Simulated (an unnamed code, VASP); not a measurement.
# How long does HSE06 take for Al4SbP3?

The system is a crystal of composition Al4SbP3. A run at the HSE06 level (8 atoms, 4×2×2 k mesh) needed 26 s in the unnamed code, on one NVIDIA H100 GPU and 2 threads of an AMD EPYC 7R13 (Zen 3).

Cell: 8 atoms, space group Amm2, edges of 3.994, 6.925 and 6.925 Å, angles of 70.6°, 90° and 90°, 22.57 Å³ per atom. Single points with forces, stress and bands on a path, run with the unnamed code. Settings: no spin polarisation.

| Method | Basis | k mesh | Gap (eV) | Pressure (GPa) | Largest force (eV/Å) | Wall time | Hardware | Notes |
| --- | --- | --- | --- | --- | --- | --- | --- | --- |
| PBE | PAW, 420 eV | 6×4×4 | 0.45 | 1.3 | 0.068 | 15 s | 2 threads, AMD EPYC 7R13 (Zen 3) |  |
| r²SCAN | PAW, 500 eV | 6×4×4 | 0.71 | 0.0 | 0.001 | 12 s | 2 threads, AMD EPYC 7R13 (Zen 3) |  |
| HSE06 | PAW, 420 eV | 4×2×2 | 1.03 | −0.1 | 0.035 | 26 s | 1 × NVIDIA H100 + 2 threads, AMD EPYC 7R13 (Zen 3) |  |
| PBE0 | PAW, 420 eV | 4×2×2 | 1.70 | −0.2 | 0.035 | 25 s | 1 × NVIDIA H100 + 2 threads, AMD EPYC 7R13 (Zen 3) | also fields on a grid |

No ratio to PBE is drawn for r²SCAN, HSE06 or PBE0, since the runs differ in hardware or settings.

Starting cell: 8 atoms, space group Amm2, edges of 4.017, 6.964 and 6.964 Å, angles of 70.6°, 90° and 90°, 22.97 Å³ per atom. Relaxation of cell and atoms, computed with VASP 6.6.1. Settings: plane waves to 550 eV with PAW (Al, P, Sb); a 6×4×4 k mesh; no spin polarisation. r²SCAN result: relaxed volume 22.54 Å³/atom, gap 0.67 eV.

Each step of the r²SCAN (VASP) run was launched with `mpirun -np 1 vasp_std > vasp.out`.

Each time is the wall time of a single run on a shared host, where other jobs can slow it. Other jobs may have used the GPU too. The unnamed code was a development build of December 2026, and later builds may differ in speed. Gaps are read on the k mesh, which can miss the band edges. Results belong to these settings; their convergence is not shown here.
